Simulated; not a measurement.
The cost of calculations on C2H6SeSi

C2H6SeSi (SMILES C=C([SiH3])[SeH]) has 10 atoms, and is taken here as neutral and with spin multiplicity 1. A run at the CCSD(T)/def2-TZVPP level (236 basis functions) needed 2.8 min, on 4 threads of an Arm Neoverse V1. Every run below took under five minutes.

Neighbour distances include: C–Se 1.91 Å, Si–C 1.86 Å, C–C 1.33 Å, Se–H 1.47 Å. Single points, computed with an electronic-structure code. Each one ran with 4 threads of an Arm Neoverse V1.

Method     Basis                       Energy (hartree)  Correlation energy (hartree)  HOMO–LUMO gap (eV)  Dipole (D)  Wall time  Notes
PBE-D4     def2-TZVPP (236 functions)  −2770.25608       –                             3.91                0.47        2.8 s      also forces
r²SCAN-D4  def2-TZVPP (236 functions)  −2770.78586       –                             4.30                0.57        6.5 s      also forces
B3LYP-D4   def2-TZVPP (236 functions)  −2770.95120       –                             5.48                0.56        6.5 s      also forces
PBE0-D4    def2-TZVPP (236 functions)  −2770.37197       –                             5.89                –           6.0 s
ωB97X-V    def2-TZVPP (236 functions)  −2770.58189       –                             10.30               –           11 s
B2PLYP     def2-TZVPP (236 functions)  −2770.29703       –                             –                   –           7.0 s      16 frozen orbitals
MP2        def2-QZVPP (453 functions)  −2769.13526       −1.06155                      –                   –           36 s       16 frozen orbitals
CCSD(T)    def2-TZVPP (236 functions)  −2768.81695       −0.80330                      –                   –           2.8 min    16 frozen orbitals

On like hardware and at like settings, r²SCAN-D4/def2-TZVPP took about 2.3 times as long as PBE-D4/def2-TZVPP, and B3LYP-D4/def2-TZVPP about 2.3 times. No ratio to PBE-D4/def2-TZVPP is drawn for the other higher levels, since the runs differ in settings.

The CCSD(T)/def2-TZVPP run was launched with:
    dft run in.yaml --threads 4 --pin off --events-out ev --progress --plain --max-ram 10444MiB

Times are wall-clock times, each measured once on a shared host, where other jobs can slow it. The program was a development build of December 2026, and later builds may differ in speed. Unless noted, its times include a search for a lower state from other starts. Results belong to these settings; their convergence is not shown here.
